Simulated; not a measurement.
# What PBE and r²SCAN cost for TiNbB4

The system is a crystal of composition TiNbB4. A run at the r²SCAN level (6 atoms, 12×12×6 k mesh) needed 22 s, on 2 threads of an Arm Neoverse V2. Every run below took under a minute.

Cell: 6 atoms, space group P6/mmm, edges of 3.071, 3.071 and 6.565 Å, angles of 90°, 90° and 120°, 8.94 Å³ per atom. Single points with forces and stress, computed with an electronic-structure code. Settings: no spin polarisation.
- PBE (plane waves to 420 eV with PAW; 10×10×4 mesh): 1.8 s on 2 threads of an Arm Neoverse V1; no gap, pressure −0.8 GPa, largest force 0.086 eV/Å
- r²SCAN (plane waves to 500 eV with PAW; 12×12×6 mesh; also Bader charges and fields on a grid): 22 s on 2 threads of an Arm Neoverse V2; no gap, pressure −2.3 GPa, largest force 0.079 eV/Å

No ratio is drawn from the two times, since the runs differ in hardware and settings.

The r²SCAN run was launched with `dft run input.yaml --threads 2 --pin off --max-ram 4096MiB --backend cpu --events-out ev --progress --plain --runs-dir out`.

Each time is the wall time of a single run on a host shared with other jobs, which makes it rough. The program was a development build of December 2026, and later builds may differ in speed. The results hold for the settings shown, and need not be converged.
